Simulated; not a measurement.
# Na3PS4 at 2 levels of theory: results, times and hardware

The system is a crystal of composition Na3PS4. A relaxation of cell and atoms at the r²SCAN+rVV10 level (8 atoms, 4×4×4 k mesh) finished in 16 s, on 4 threads of an Arm Neoverse V1. Every run below took under a minute.

Starting cell: 8 atoms, space group Pm-3m, edges of 5.300 Å, angles of 90°, 18.61 Å³ per atom. Relaxation of cell and atoms, run with an electronic-structure code. Settings: plane waves to 500 eV with PAW; a 4×4×4 k mesh; no spin polarisation. r²SCAN+rVV10 took 16 s on 4 threads of an Arm Neoverse V1. Result: relaxed volume 18.82 Å³/atom, no gap.

Starting cell: 8 atoms, space group Pm-3m, edges of 5.514 Å, angles of 90°, 20.95 Å³ per atom. Relaxation of cell and atoms, computed with an electronic-structure code. Settings: plane waves to 420 eV with PAW; a 4×4×4 k mesh; no spin polarisation. PBEsol took 6.5 s on 4 threads of an Arm Neoverse V1. Result: relaxed volume 18.61 Å³/atom, no gap.

The r²SCAN+rVV10 run was launched with `dft run input.yaml --threads 4 --pin off --max-ram 4608MiB --backend cpu --events-out ev --progress --plain --runs-dir out`.

Times are wall-clock times, each measured once on a host shared with other jobs, which makes it rough. The times of the program are those of a development build of December 2026. Results belong to these settings; their convergence is not shown here.
